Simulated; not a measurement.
# How long does HSE06 take for Si7O15?

The system is a supercell of composition Si7O15 with a charge of −1 per cell. A run at the HSE06 level (22 atoms, 1×1×1 shifted k mesh) needed 1.9 min, on 8 threads of an Intel Xeon at 2.5 GHz (Skylake/Cascade Lake), building on an earlier run.

Cell: 22 atoms, edges of 8.726, 8.726 and 7.186 Å, angles of 65.7°, 65.7° and 48.6°, 16.65 Å³ per atom. Single points with forces, computed with an electronic-structure code. Settings: a 1×1×1 shifted k mesh; spin-polarised; total moment held. Each one ran with 8 threads of an Intel Xeon at 2.5 GHz (Skylake/Cascade Lake).

| Method | Basis | Gap (eV) | Largest force (eV/Å) | Net moment (μB) | Wall time | Notes |
| --- | --- | --- | --- | --- | --- | --- |
| PBE | PAW (an earlier set), 550 eV | 0.18 | 0.022 | 1.00 | 11 s |  |
| r²SCAN | PAW (an earlier set), 500 eV | 0.22 | 0.510 | 1.00 | 18 s |  |
| HSE06 | PAW (an earlier set), 420 eV | 0.66 | 0.630 | 1.00 | 1.9 min | started from an earlier run; also populations, field gradients and analysis of states |

No ratio to PBE is drawn for r²SCAN or HSE06, since the runs differ in settings. At one k point in this cell, the results of HSE06 may be off.

The HSE06 run was launched with `dft run input.yaml --threads 8 --pin off --max-ram 19783MiB --backend cpu --events-out ev --progress --plain --runs-dir out`.

Each time is the wall time of a single run on a shared host, where other jobs can slow it. The program was a development build of December 2026, and later builds may differ in speed. With spin, its times can include a search for a lower state. Gaps lie between the cell's highest filled and lowest empty level on the k mesh. The 1×1×1 mesh is coarse, and a denser one would cost more. The results hold for the settings shown, and need not be converged.
